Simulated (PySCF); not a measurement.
C2H6CuN at 4 levels of theory: results, times and hardware

C2H6CuN (SMILES C[N](C)[Cu]) has 10 atoms, and is taken here as neutral and with spin multiplicity 1. A run at the PBE0/def2-SVP level (103 basis functions) took 2.0 min in PySCF, on 1 thread of an Intel Xeon at 2.5 GHz (Skylake/Cascade Lake). Every run below took under five minutes.

Neighbour distances: Cu–N 1.84 Å, C–N 1.44 Å, C–H 1.09 to 1.10 Å. Single points with forces, run with PySCF 2.14.0. Hardware for each run: 1 thread of an Intel Xeon at 2.5 GHz (Skylake/Cascade Lake).

Method  Basis                     Energy (hartree)  HOMO–LUMO gap (eV)  Dipole (D)  Wall time
BLYP    6-31G* (88 functions)     −1774.74638       0.73                0.70        2.0 min
HF      def2-SVP (103 functions)  −1772.22163       7.82                5.06        34 s
B3LYP   6-31G* (88 functions)     −1774.77516       2.52                1.63        1.7 min
PBE0    def2-SVP (103 functions)  −1774.30148       2.88                2.99        2.0 min

With matching settings and hardware, B3LYP/6-31G* took about 0.85 times as long as BLYP/6-31G*. A ratio under one can come from fewer iterations or a quieter host. No ratio to BLYP/6-31G* is drawn for PBE0/def2-SVP, since the runs differ in settings.

The PBE0/def2-SVP run was launched with:
    OMP_NUM_THREADS=1 python run.py

Each time is the wall time of a single run on a host shared with other jobs, which makes it rough. The results hold for the settings shown, and need not be converged.
